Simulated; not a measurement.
# How long does CCSD(T) take for GeSiN2H6?

GeSiN2H6 has 10 atoms, and is taken here as neutral and with spin multiplicity 1. A run at the CCSD(T)/def2-TZVPP level (236 basis functions) finished in 2.8 min, on 4 threads of an Arm Neoverse V1.

Neighbour distances include: Ge–Si 2.61 Å, Ge–N 1.85 Å, Si–N 1.73 Å, Ge–H 1.54 Å. Single points, computed with an electronic-structure code. Each one ran with 4 threads of an Arm Neoverse V1.

| Method | Basis | Energy (hartree) | Correlation energy (hartree) | HOMO–LUMO gap (eV) | Dipole (D) | Wall time | Notes |
| --- | --- | --- | --- | --- | --- | --- | --- |
| LDA | def2-TZVPP (236 functions) | −2474.47417 | – | 4.36 | – | 2.6 s |  |
| revPBE-D4 | def2-TZVPP (236 functions) | −2479.47933 | – | 4.61 | – | 3.8 s |  |
| B97M-V | def2-TZVPP (236 functions) | −2479.24136 | – | 5.13 | – | 13 s |  |
| r²SCAN-D4 | def2-TZVPP (236 functions) | −2479.62407 | – | 5.16 | 0.99 | 8.0 s | also forces |
| HSE06-D4 | def2-TZVPP (236 functions) | −2479.19951 | – | 5.91 | – | 5.5 s |  |
| PBE0-D4 | def2-TZVPP (236 functions) | −2479.21182 | – | 6.68 | – | 4.8 s |  |
| r²SCAN0-D4 | def2-TZVPP (236 functions) | −2479.58880 | – | 7.08 | – | 9.0 s |  |
| B2PLYP | def2-TZVPP (236 functions) | −2479.14331 | – | – | – | 7.5 s | 16 frozen orbitals |
| MP2 | def2-QZVPP (453 functions) | −2477.96541 | −1.09757 | – | – | 35 s | 16 frozen orbitals |
| RPA@PBE | def2-TZVPP (236 functions) | −2478.03398 | −1.29132 | – | – | 11 s | 16 frozen orbitals |
| CCSD(T) | def2-TZVPP (236 functions) | −2477.66614 | −0.85552 | – | – | 2.8 min | 16 frozen orbitals |

With matching settings and hardware, B2PLYP/def2-TZVPP took about 2.9 times as long as LDA/def2-TZVPP, RPA@PBE/def2-TZVPP about 4.0 times and CCSD(T)/def2-TZVPP about 65 times. No ratio to LDA/def2-TZVPP is drawn for r²SCAN-D4/def2-TZVPP or MP2/def2-QZVPP, since the runs differ in settings.

The CCSD(T)/def2-TZVPP run was launched with `dft run in.yaml --threads 4 --pin off --events-out ev --progress --plain --max-ram 10444MiB`.

Each time is the wall time of a single run on a shared host, where other jobs can slow it. The times of the program are those of a development build of December 2026. Unless noted, its times include a search for a lower state from other starts. The results hold for the settings shown, and need not be converged.
